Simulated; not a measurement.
BSiHF: results and run times by method

BSiHF has 4 atoms, and is taken here with a charge of +1 and with spin multiplicity 3, which need not be its ground state. A run at the CCSD(T)/def2-QZVPP level (214 basis functions) took 44 s, on 4 threads of an Arm Neoverse V2. Every run below took under a minute.

Neighbour distances: Si–F 1.59 Å, B–Si 1.84 Å, Si–H 1.48 Å. Single points, run with an electronic-structure code. Settings: unrestricted.

Method    Basis                       Energy (hartree)  Correlation energy (hartree)  Wall time  Hardware                                            Notes
PBE       cc-pVDZ (51 functions)      −414.04373        –                             2.3 s      1 thread, Arm Neoverse V2
r²SCAN    cc-pVDZ (51 functions)      −414.24966        –                             6.0 s      1 thread, Arm Neoverse V2
HF        cc-pVDZ (51 functions)      −413.24949        –                             0.81 s     1 thread, Arm Neoverse V2
B3LYP     cc-pVDZ (51 functions)      −414.34950        –                             1.6 s      1 thread, Arm Neoverse V2
PBE0      cc-pVDZ (51 functions)      −414.07653        –                             1.7 s      1 thread, Arm Neoverse V2
ωB97M-V   cc-pVDZ (51 functions)      −414.27263        –                             8.0 s      1 thread, Arm Neoverse V2
B2PLYP    cc-pVDZ (51 functions)      −414.10568        –                             2.6 s      1 thread, Arm Neoverse V2                           7 frozen orbitals
MP2       STO-3G (20 functions)       −408.30735        −0.07024                      0.18 s     1 thread, Arm Neoverse V2                           7 frozen orbitals
RPA@PBE   cc-pVDZ (51 functions)      −413.72217        −0.50661                      4.0 s      1 thread, Arm Neoverse V2                           7 frozen orbitals
CCSD(T)   cc-pVDZ (51 functions)      −413.57239        −0.32290                      3.9 s      1 thread, Arm Neoverse V2                           7 frozen orbitals
CCSD(T)   def2-TZVPP (118 functions)  −413.73379        −0.41234                      19 s       1 × NVIDIA H100 + 2 threads, AMD EPYC 7R13 (Zen 3)  7 frozen orbitals
CCSD(T)   def2-QZVPP (214 functions)  −413.78113        −0.44505                      44 s       4 threads, Arm Neoverse V2                          7 frozen orbitals
CCSDT(Q)  cc-pVDZ (51 functions)      −413.57432        −0.32483                      56 s       1 thread, Arm Neoverse V2                           7 frozen orbitals

No ratio to PBE/cc-pVDZ is drawn for the higher levels, because of different hardware or settings or searches for a lower state. CCSDT(Q)/cc-pVDZ lies 1.93 millihartree below CCSD(T)/cc-pVDZ.

The CCSD(T)/def2-QZVPP run was launched with:
    dft run in.yaml --threads 4 --pin off --events-out ev --progress --plain --max-ram 9574MiB

Times are wall-clock times, each measured once on a host shared with other jobs, which makes it rough. Other jobs may have used the GPU too. The program was a development build of December 2026, and later builds may differ in speed. Unless noted, its times include a search for a lower state from other starts. The results hold for the settings shown, and need not be converged.
